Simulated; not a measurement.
The cost of calculations on CH4N2SSi

CH4N2SSi has 9 atoms, and is taken here as neutral and with spin multiplicity 1. A run at the CCSD(T)/def2-TZVPP level (233 basis functions) took 1.9 min, on 4 threads of an AMD EPYC 7R43 (Zen 3). Every run below took under five minutes.

Neighbour distances include: Si–S 2.17 Å, C–S 1.81 Å, Si–N 1.73 Å, Si–C 2.22 Å. Single points, computed with an electronic-structure code. Each one ran with 4 threads of an AMD EPYC 7R43 (Zen 3).

Method     Basis                       Energy (hartree)  Correlation energy (hartree)  HOMO–LUMO gap (eV)  Dipole (D)  Wall time  Notes
PBE-D4     def2-TZVPP (233 functions)  −837.32842        –                             4.66                1.94        3.0 s      also forces
r²SCAN-D4  def2-TZVPP (233 functions)  −837.68305        –                             5.22                1.91        4.8 s      also forces
PBE0-D4    def2-TZVPP (233 functions)  −837.39068        –                             6.77                –           3.7 s
ωB97M-V    def2-TZVPP (233 functions)  −837.72212        –                             10.76               1.83        11 s       also forces
ωB97X-V    def2-TZVPP (233 functions)  −837.66003        –                             11.17               –           7.5 s
B2PLYP     def2-TZVPP (233 functions)  −837.44839        –                             –                   –           7.0 s      13 frozen orbitals
MP2        def2-QZVPP (431 functions)  −836.61167        −0.91459                      –                   –           27 s       13 frozen orbitals
CCSD(T)    def2-TZVPP (233 functions)  −836.59499        −0.92496                      –                   –           1.9 min    13 frozen orbitals

On like hardware and at like settings, r²SCAN-D4/def2-TZVPP took about 1.6 times as long as PBE-D4/def2-TZVPP, and ωB97M-V/def2-TZVPP about 3.7 times. No ratio to PBE-D4/def2-TZVPP is drawn for the other higher levels, since the runs differ in settings.

The CCSD(T)/def2-TZVPP run was launched with:
    dft run in.yaml --threads 4 --pin off --events-out ev --progress --plain --max-ram 10444MiB

Times are wall-clock times, each measured once on a host shared with other jobs, which makes it rough. The program was a development build of December 2026, and later builds may differ in speed. Unless noted, its times include a search for a lower state from other starts. The results hold for the settings shown, and need not be converged.
